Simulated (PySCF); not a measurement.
C4H11B2ClFO at 2 levels of theory: results, times and hardware

C4H11B2ClFO (SMILES BC[BH-](F)OC(C)CCl) has 20 atoms, and is taken here with a charge of −1 and with spin multiplicity 1. A run at the B3LYP-D3(BJ)/pcseg-1 level (185 basis functions) took 12 s in PySCF, on 1 thread of an Arm Neoverse V1.

Neighbour distances include: C–Cl 1.82 Å, B–F 1.45 Å, C–O 1.39 Å, B–O 1.48 Å. Single points, computed with PySCF 2.14.0 (with in-house routines). Settings: density fitting. Hardware for each run: 1 thread of an Arm Neoverse V1.

Method        Basis                        Energy (hartree)  HOMO–LUMO gap (eV)  Wall time  Notes
B3LYP-D3(BJ)  pcseg-1 (185 functions)      −844.12454        5.59                12 s
ωB97X-D3(BJ)  ma-def2-SVP (221 functions)  −843.98096        10.20               21 s       continuum solvent, dichloromethane

No ratio is drawn from the two times, since the runs differ in settings.

Times are wall-clock times, each measured once on a host shared with other jobs, which makes it rough. The results hold for the settings shown, and need not be converged.
